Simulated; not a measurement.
# Timings for C4H8Si: r²SCAN50 and BHLYP

C4H8Si has 13 atoms, and is taken here with a charge of +1 and with spin multiplicity 2. A run at the BHLYP-D3(BJ)/pcseg-2 level (266 basis functions) took 37 s, on 4 threads of an Intel Xeon Platinum 8259CL (Cascade Lake). Every run below took under a minute.

Neighbour distances: Si–C 1.85 Å, C–C 1.34 to 1.55 Å, Si–H 1.49 Å, C–H 1.09 Å. Single point with forces, run with an electronic-structure code. Settings: pcseg-2 (266 functions); restricted open-shell. BHLYP-D3(BJ) took 37 s on 4 threads of an Intel Xeon Platinum 8259CL (Cascade Lake). Result: energy −446.31051 hartree.

Another geometry was used too. Neighbour distances: Si–C 1.89 Å, C–C 1.30 to 1.68 Å, Si–H 1.47 to 1.53 Å, C–H 0.91 to 1.27 Å. The geometry need not be a minimum. Single point with forces, run with an electronic-structure code. Settings: 6-31++G** (142 functions); unrestricted. r²SCAN50 took 15 s on 4 threads of an Intel Xeon Platinum 8259CL (Cascade Lake). Result: energy −446.07022 hartree.

The BHLYP-D3(BJ)/pcseg-2 run was launched with `dft run in.yaml --threads 4 --pin off --events-out ev --progress --plain --max-ram 10444MiB`.

Times are wall-clock times, each measured once on a shared host, where other jobs can slow it. The times of the program are those of a development build of December 2026. Unless noted, its times include a search for a lower state from other starts. Results belong to these settings; their convergence is not shown here.
